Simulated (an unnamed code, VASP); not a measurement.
# What PBE and r²SCAN cost for Na4Tl4

The system is a slab of composition Na4Tl4. A run at the r²SCAN level (8 atoms, 4×4×1 k mesh) took 12 min in VASP, with 1 MPI rank on an AMD EPYC (Zen 5).

Cell: 8 atoms, edges of 5.351, 5.205 and 17.129 Å, angles of 90°, 90° and 89.6°. Single point with forces, stress and fields on a grid, computed with VASP 6.6.1. Settings: plane waves to 440 eV with PAW (Na_pv, Tl_d); a 4×4×1 k mesh; no spin polarisation. r²SCAN took 12 min with 1 MPI rank on an AMD EPYC (Zen 5). Result: no gap, largest force 0.687 eV/Å.

The forces show that the atoms are well away from equilibrium. The time of r²SCAN includes a first step with PBE, which took 3.5 min.

Another structure of this composition: 8 atoms, edges of 5.429, 5.429 and 22.758 Å, angles of 90°, 90° and 120°. Single point with forces, stress and fields on a grid, run with the unnamed code. Settings: plane waves to 420 eV with PAW; a 9×9×1 k mesh; no spin polarisation; PBE. Result: no gap, largest force 0.303 eV/Å.

Each step of the r²SCAN run was launched with `mpirun -np 1 vasp_std > vasp.out`.

Times are wall-clock times, each measured once on a shared host, where other jobs can slow it. The unnamed code was a development build of December 2026. Results belong to these settings; their convergence is not shown here.
